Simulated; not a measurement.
# What PBE and r²SCAN0 cost for KNpO3

The system is a periodic cell of composition KNpO3. A run at the r²SCAN0 level (5 atoms, 4×4×4 k mesh) finished in 57 s, on 8 threads of an Arm Neoverse V2, building on an earlier run. Every run below took under a minute.

Cell: 5 atoms, edges of 4.324, 4.324 and 4.320 Å, angles of 89.4°, 90.6° and 90.6°, 16.15 Å³ per atom. Single points with forces, stress, populations and fields on a grid, run with an electronic-structure code. Settings: a 4×4×4 k mesh; spin-polarised. Each run used 8 threads of an Arm Neoverse V2.
- PBE (plane waves to 420 eV with PAW): 2.2 s; no gap, pressure −2.2 GPa, net moment 2.00 μB
- r²SCAN0 (plane waves to 500 eV with PAW; started from an earlier run; also DOS): 57 s; gap 2.70 eV, pressure −7.1 GPa, net moment 2.00 μB

No ratio is drawn from the two times, since the runs differ in settings.

The r²SCAN0 run was launched with `dft run input.yaml --threads 8 --pin off --max-ram 12288MiB --backend cpu --events-out ev --progress --plain --runs-dir out`.

Times are wall-clock times, each measured once on a host shared with other jobs, which makes it rough. The program was a development build of December 2026, and later builds may differ in speed. With spin, its times can include a search for a lower state. Gaps are read on the k mesh, which can miss the band edges. Some runs may not have reached the lowest state. The results hold for the settings shown, and need not be converged.
